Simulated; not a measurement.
CHFOZn at 3 levels of theory: results, times and hardware

CHFOZn (SMILES O=[C](F)[ZnH]) has 5 atoms, and is taken here as neutral and with spin multiplicity 1. A run at the CCSD(T)/def2-TZVP level (147 basis functions) took 3.3 min, on 1 thread of an Arm Neoverse N1. Every run below took under five minutes.

Neighbour distances: Zn–C 1.99 Å, C–F 1.38 Å, C–O 1.18 Å, Zn–H 1.54 Å. Single points, computed with an electronic-structure code. Each one ran with 1 thread of an Arm Neoverse N1.

Method   Basis                       Energy (hartree)  Correlation energy (hartree)  HOMO–LUMO gap (eV)  Dipole (D)  Wall time  Notes
PBE0     def2-TZVPD (177 functions)  −1992.77830       –                             6.19                2.70        16 s       also forces
CCSD(T)  def2-TZVP (147 functions)   −1991.88997       −1.26494                      –                   –           3.3 min    8 frozen orbitals

No ratio is drawn from the two times, since the runs differ in settings.

Another geometry was used too. Neighbour distances: Zn–C 1.99 Å, C–F 1.37 Å, C–O 1.20 Å, Zn–H 1.50 Å. Single point, computed with an electronic-structure code. Settings: def2-SVP (78 functions); no search from other starts. r²SCAN-D4 took 3.9 s on 1 thread of an Arm Neoverse N1. Result: energy −1992.60109 hartree.

The CCSD(T)/def2-TZVP run was launched with:
    dft run input.yaml --threads 1 --pin off --max-ram 2610MiB --events-out events.jsonl --progress --plain --runs-dir runs

Times are wall-clock times, each measured once on a host shared with other jobs, which makes it rough. The program was a development build of December 2026, and later builds may differ in speed. Unless noted, its times include a search for a lower state from other starts. Results belong to these settings; their convergence is not shown here.
